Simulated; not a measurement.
# How long does CCSDT(Q) take for MoHO?

MoHO has 3 atoms, and is taken here with a charge of +1 and with spin multiplicity 5, which need not be its ground state. A run at the CCSDT(Q)/def2-TZVPP level (101 basis functions) needed 44 s, on one NVIDIA H100 GPU and 2 threads of an AMD EPYC 7R13 (Zen 3).

Neighbour distances: Mo–O 2.33 Å, O–H 0.98 Å. Single points, computed with an electronic-structure code. Settings: core potential.

| Method | Basis | Energy (hartree) | Correlation energy (hartree) | Wall time | Hardware | Notes |
| --- | --- | --- | --- | --- | --- | --- |
| LDA | def2-TZVPP (101 functions) | −142.95430 | – | 21 s | 1 × NVIDIA H100 + 2 threads, AMD EPYC 7R13 (Zen 3) | unrestricted |
| PBE | def2-TZVPP (101 functions) | −143.60923 | – | 5.5 s | 1 × NVIDIA H100 + 2 threads, AMD EPYC 7R13 (Zen 3) | unrestricted |
| r²SCAN | def2-TZVPP (101 functions) | −143.67278 | – | 9.0 s | 1 × NVIDIA H100 + 2 threads, AMD EPYC 7R13 (Zen 3) | unrestricted |
| HF | def2-TZVPP (101 functions) | −142.78656 | – | 13 s | 1 thread, AMD EPYC 7R13 (Zen 3) | unrestricted |
| B3LYP | def2-TZVPP (101 functions) | −143.68953 | – | 7.5 s | 1 × NVIDIA H100 + 2 threads, AMD EPYC 7R13 (Zen 3) | unrestricted |
| PBE0 | def2-TZVPP (101 functions) | −143.58122 | – | 6.5 s | 1 × NVIDIA H100 + 2 threads, AMD EPYC 7R13 (Zen 3) | unrestricted |
| ωB97M-V | def2-TZVPP (101 functions) | −143.55319 | – | 16 s | 1 × NVIDIA H100 + 2 threads, AMD EPYC 7R13 (Zen 3) | unrestricted |
| B2PLYP | def2-TZVPP (101 functions) | −143.43696 | – | 14 s | 1 × NVIDIA H100 + 2 threads, AMD EPYC 7R13 (Zen 3) | 5 frozen orbitals; unrestricted |
| MP2 | def2-SVP (50 functions) | −142.81714 | −0.24788 | 0.27 s | 1 thread, Arm Neoverse V2 | 5 frozen orbitals; restricted open-shell; no search from other starts |
| RPA@PBE | def2-TZVPP (101 functions) | −143.27012 | −0.56083 | 6.0 s | 1 × NVIDIA H100 + 2 threads, AMD EPYC 7R13 (Zen 3) | 5 frozen orbitals; unrestricted |
| CCSD(T) | def2-TZVPP (101 functions) | −143.08633 | −0.29977 | 99 s | 1 × NVIDIA H100 + 2 threads, AMD EPYC 7R13 (Zen 3) | 5 frozen orbitals; unrestricted |
| CCSD(T) | def2-QZVPP (168 functions) | −143.11338 | −0.32258 | 28 s | 1 × NVIDIA H100 + 2 threads, AMD EPYC 7R13 (Zen 3) | 5 frozen orbitals; unrestricted |
| CCSDT(Q) | def2-TZVPP (101 functions) | −143.09098 | −0.30442 | 44 s | 1 × NVIDIA H100 + 2 threads, AMD EPYC 7R13 (Zen 3) | 5 frozen orbitals; unrestricted |

No ratio to PBE/def2-TZVPP is drawn for the higher levels, because of different hardware or settings or searches for a lower state. ⟨S²⟩ of the unrestricted determinant reaches 6.97, against 6.00 for a pure spin state. CCSDT(Q)/def2-TZVPP lies 4.65 millihartree below CCSD(T)/def2-TZVPP. The T1 diagnostic reaches 0.078, so coupled cluster is less dependable here than usual.

The CCSDT(Q)/def2-TZVPP run was launched with `dft run in.yaml --threads 2 --pin off --events-out ev --progress --plain --max-ram 24576MiB --backend cuda --devices 0, --max-vram 18GiB`.

Times are wall-clock times, each measured once on a shared host, where other jobs can slow it. Other jobs may have used the GPU too. The times of the program are those of a development build of December 2026. Unless noted, its times include a search for a lower state from other starts. Results belong to these settings; their convergence is not shown here.
